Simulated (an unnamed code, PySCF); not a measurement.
# What r²SCAN and CCSD(T) cost for C4H8O2Si2

C4H8O2Si2 (SMILES C=CC#C[SiH](O)O[SiH3]) has 16 atoms, and is taken here as neutral and with spin multiplicity 1. A run at the CCSD(T)/def2-SVP level (160 basis functions) needed 56 s in the unnamed code, on 4 threads of an Arm Neoverse V1.

Neighbour distances include: Si–O 1.65 to 1.66 Å, Si–C 1.83 Å, C–C 1.22 to 1.42 Å, Si–H 1.48 to 1.49 Å. Single points, run with the unnamed code. Each run used 4 threads of an Arm Neoverse V1.

| Method | Basis | Energy (hartree) | Correlation energy (hartree) | Wall time | Notes |
| --- | --- | --- | --- | --- | --- |
| MP2 | def2-TZVPP (382 functions) | −885.29187 | −1.32823 | 17 s | 16 frozen orbitals |
| CCSD(T) | def2-SVP (160 functions) | −884.54790 | −1.16792 | 56 s | 16 frozen orbitals |

No cost ratio is given, since the runs differ in settings.

Another geometry was used too. Neighbour distances include: Si–O 1.61 to 1.63 Å, Si–C 1.85 Å, C–C 1.21 to 1.41 Å, Si–H 1.45 to 1.46 Å. NMR calculation with field gradients, run with PySCF 2.14.0 (with in-house routines). Settings: pcSseg-1 (190 functions); density fitting; PBE0. Result: mean C shielding 68.6 ppm, mean H shielding 26.61 ppm, HOMO–LUMO gap 5.98 eV.

Another geometry was used too. Neighbour distances include: Si–O 1.62 to 1.63 Å, Si–C 1.85 Å, C–C 1.21 to 1.41 Å, Si–H 1.45 to 1.46 Å. Single point, run with the unnamed code. Settings: def2-SVP (160 functions); no search from other starts. r²SCAN-D4 took 2.0 s on 4 threads of an Arm Neoverse V1. Result: energy −886.08043 hartree.

The CCSD(T)/def2-SVP run was launched with `dft run input.yaml --threads 4 --pin off --max-ram 7830MiB --events-out events.jsonl --progress --plain --runs-dir runs`.

Each time is the wall time of a single run on a host shared with other jobs, which makes it rough. The times of the unnamed code are those of a development build of December 2026. Unless noted, its times include a search for a lower state from other starts. The results hold for the settings shown, and need not be converged.
